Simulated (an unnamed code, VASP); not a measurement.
# What r²SCAN cost for K3Ca

The system is a crystal of composition K3Ca. A relaxation of cell and atoms at the r²SCAN level (4 atoms, 4×4×4 k mesh) finished in 50 s in the unnamed code, on 2 threads of an Intel Xeon at 2.5 GHz (Skylake/Cascade Lake).

Starting cell: 4 atoms, space group Fm-3m, edges of 6.124 Å, angles of 60°, 40.60 Å³ per atom. Relaxation of cell and atoms, computed with the unnamed code. Settings: plane waves to 500 eV with PAW; a 4×4×4 k mesh; no spin polarisation. r²SCAN took 50 s on 2 threads of an Intel Xeon at 2.5 GHz (Skylake/Cascade Lake). Result: relaxed volume 64.90 Å³/atom, no gap.

Another cell: 4 atoms, space group Fm-3m, edges of 6.937 Å, angles of 60°, 59.01 Å³ per atom. Single point, computed with VASP 6.6.1. Settings: plane waves to 520 eV with PAW (Ca_sv, K_sv); a 4×4×4 k mesh; no spin polarisation; LDA. Result: no gap, pressure −0.3 GPa.

The r²SCAN run was launched with `dft run input.yaml --threads 2 --pin off --max-ram 5120MiB --backend cpu --events-out ev --progress --plain --runs-dir out`.

Each time is the wall time of a single run on a host shared with other jobs, which makes it rough. The unnamed code was a development build of December 2026, and later builds may differ in speed. The results hold for the settings shown, and need not be converged.
